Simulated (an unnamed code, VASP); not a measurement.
# Ga8BiAs7: PBEsol and r²SCAN

The system is a periodic cell of composition Ga8BiAs7. A run at the r²SCAN level (64 atoms, 1×1×1 shifted k mesh) finished in 5.6 s in the unnamed code, on one NVIDIA GB200 GPU and 8 threads of an Arm Neoverse V2.

Cell: 64 atoms, edges of 11.481 Å, angles of 90°, 23.65 Å³ per atom. Single point with forces, populations and analysis of states, run with the unnamed code. Settings: plane waves to 500 eV with PAW; a 1×1×1 shifted k mesh; no spin polarisation; symmetry off. r²SCAN took 5.6 s on one NVIDIA GB200 GPU and 8 threads of an Arm Neoverse V2. Result: gap 1.29 eV, largest force 0.034 eV/Å.

The cell is the same as above. Single point with forces, stress and fields on a grid, computed with VASP 6.6.1. Settings: plane waves to 500 eV with PAW (As, Bi_d, Ga_d); a 1×1×1 shifted k mesh; no spin polarisation; symmetry off; PBEsol with 1 MPI rank on an Intel Xeon Platinum 8488C (Sapphire Rapids). Result: gap 0.87 eV, pressure 0.1 GPa, largest force 0.014 eV/Å.

The r²SCAN run was launched with `dft run in.yaml --threads 8 --pin off --max-ram 118750MiB --runs-dir r --events-out ev --progress --plain --backend cuda --devices 0, --max-vram 170GiB`.

Each time is the wall time of a single run on a host shared with other jobs, which makes it rough. Other jobs may have used the GPU too. The unnamed code was a development build of December 2026, and later builds may differ in speed. Gaps are read on the k mesh, which can miss the band edges. Results belong to these settings; their convergence is not shown here.
